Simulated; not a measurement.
# What PBE and CCSD(T) cost for HfS2

HfS2 has 3 atoms, and is taken here with a charge of −1 and with spin multiplicity 4, which need not be its ground state. A run at the CCSD(T)/def2-TZVPPD level (161 basis functions) finished in 52 s, on 4 threads of an Intel Xeon at 2.5 GHz, building on an earlier run. Every run below took under a minute.

Neighbour distances: Hf–S 2.34 Å. Single points, run with an electronic-structure code. Settings: unrestricted; no search from other starts; core potential; started from an earlier run. Each run used 4 threads of an Intel Xeon at 2.5 GHz.

| Method | Basis | Energy (hartree) | Correlation energy (hartree) | Wall time | Notes |
| --- | --- | --- | --- | --- | --- |
| PBE-D4 | def2-TZVPD (135 functions) | −844.17382 | – | 7.0 s |  |
| revPBE-D4 | def2-TZVPD (135 functions) | −844.40449 | – | 6.5 s |  |
| r²SCAN-D4 | def2-TZVPD (135 functions) | −844.45716 | – | 16 s |  |
| B3LYP-D4 | def2-TZVPD (135 functions) | −844.53927 | – | 11 s |  |
| PBE0-D4 | def2-TZVPD (135 functions) | −844.19388 | – | 29 s |  |
| r²SCANh-D4 | def2-TZVPD (135 functions) | −844.43352 | – | 18 s |  |
| B2PLYP | def2-TZVPD (135 functions) | −844.10961 | – | 11 s | 10 frozen orbitals |
| MP2 | def2-TZVPD (135 functions) | −843.20344 | −0.57190 | 7.0 s | 10 frozen orbitals |
| RPA@PBE | def2-TZVPD (135 functions) | −843.52811 | −0.95959 | 8.0 s | 10 frozen orbitals |
| CCSD(T) | def2-TZVPPD (161 functions) | −843.31314 | −0.67918 | 52 s | 10 frozen orbitals |

No ratio to PBE-D4/def2-TZVPD is drawn for the higher levels, because of different settings or a start from an earlier run. The highest filled level lies above zero in at least one run, where the extra charge is then held only by the finite basis. The T1 diagnostic reaches 0.055, so coupled cluster is less dependable here than usual.

The CCSD(T)/def2-TZVPPD run was launched with `dft run in.yaml --threads 4 --pin off --events-out ev --progress --plain --max-ram 3916MiB`.

Times are wall-clock times, each measured once on a shared host, where other jobs can slow it. The program was a development build of December 2026, and later builds may differ in speed. Results belong to these settings; their convergence is not shown here.
